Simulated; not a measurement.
# BeB15N15: results and run times by method

The system is a supercell of composition BeB15N15 with a charge of +2 per cell. A run at the HSE06 level (31 atoms, 1×1×1 shifted k mesh) finished in 33 s, on one NVIDIA H100 GPU and 2 threads of an AMD EPYC 7R13 (Zen 3), building on an earlier run. Every run below took under a minute.

Cell: 31 atoms, edges of 6.277 Å, angles of 109.5°, 6.14 Å³ per atom. Single points with forces, run with an electronic-structure code. Settings: a 1×1×1 shifted k mesh; no spin polarisation. Each run used one NVIDIA H100 GPU and 2 threads of an AMD EPYC 7R13 (Zen 3).
- PBE (plane waves to 550 eV with PAW (an earlier set)): 8.1 s; gap 2.76 eV, largest force 0.002 eV/Å
- r²SCAN (plane waves to 500 eV with PAW (an earlier set)): 15 s; gap 3.15 eV, largest force 0.112 eV/Å
- HSE06 (plane waves to 420 eV with PAW (an earlier set); started from an earlier run; also populations and analysis of states): 33 s; gap 4.17 eV, largest force 0.146 eV/Å

No ratio to PBE is drawn for r²SCAN or HSE06, since the runs differ in settings.

Each time is the wall time of a single run on a host shared with other jobs, which makes it rough. Other jobs may have used the GPU too. The program was a development build of December 2026, and later builds may differ in speed. Gaps lie between the cell's highest filled and lowest empty level on the k mesh. The 1×1×1 mesh is coarse, and a denser one would cost more. Results belong to these settings; their convergence is not shown here.
